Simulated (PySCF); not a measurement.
# How long does PBE0 take for C5H4F4?

C5H4F4 (SMILES FCC#CCC(F)(F)F) has 13 atoms, and is taken here as neutral and with spin multiplicity 1. A TDDFT calculation at the PBE0/def2-SVPD level (224 basis functions) needed 32 s in PySCF, on 1 thread of an Arm Neoverse V1. Every run below took under a minute.

Neighbour distances: C–F 1.34 to 1.38 Å, C–C 1.20 to 1.52 Å, C–H 1.09 to 1.10 Å. TDDFT calculations with polarisability, computed with PySCF 2.14.0 (with in-house routines). Settings: density fitting. Hardware for each run: 1 thread of an Arm Neoverse V1.

| Method | Basis | Lowest singlet excitation (eV) | HOMO–LUMO gap (eV) | Wall time | Notes |
| --- | --- | --- | --- | --- | --- |
| B97-D | 6-31G* (134 functions) | 5.94 | 5.89 | 19 s | 1 singlet and 2 triplets; Tamm–Dancoff |
| PBE0 | def2-SVPD (224 functions) | 5.95 | 7.94 | 32 s | 6 singlets |

No cost ratio is given, since the runs differ in settings.

Each time is the wall time of a single run on a host shared with other jobs, which makes it rough. The results hold for the settings shown, and need not be converged.
